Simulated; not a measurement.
B8Cl2: results and run times by method

B8Cl2 has 10 atoms, and is taken here as neutral and with spin multiplicity 3, which need not be its ground state. A run at the MP2/ANO-RCC-VTZP level (308 basis functions) took 2.6 min, on 4 threads of an Arm Neoverse V1. Every run below took under five minutes.

Neighbour distances: B–Cl 1.72 Å, B–B 1.54 to 1.75 Å. Single points with forces, computed with an electronic-structure code. Each run used 4 threads of an Arm Neoverse V1.

Method  Basis                         Energy (hartree)  Correlation energy (hartree)  Wall time  Notes
HF      def2-mTZVPP (206 functions)   −1116.34049       –                             70 s       restricted open-shell
MP2     ANO-RCC-VTZP (308 functions)  −1120.37680       −1.09089                      2.6 min    18 frozen orbitals; unrestricted

No ratio is drawn from the two times, since the runs differ in settings. ⟨S²⟩ of the unrestricted determinant reaches 2.29, against 2.00 for a pure spin state.

The MP2/ANO-RCC-VTZP run was launched with:
    dft run in.yaml --threads 4 --pin off --events-out ev --progress --plain --max-ram 4787MiB

Each time is the wall time of a single run on a host shared with other jobs, which makes it rough. The program was a development build of December 2026, and later builds may differ in speed. Unless noted, its times include a search for a lower state from other starts. Results belong to these settings; their convergence is not shown here.
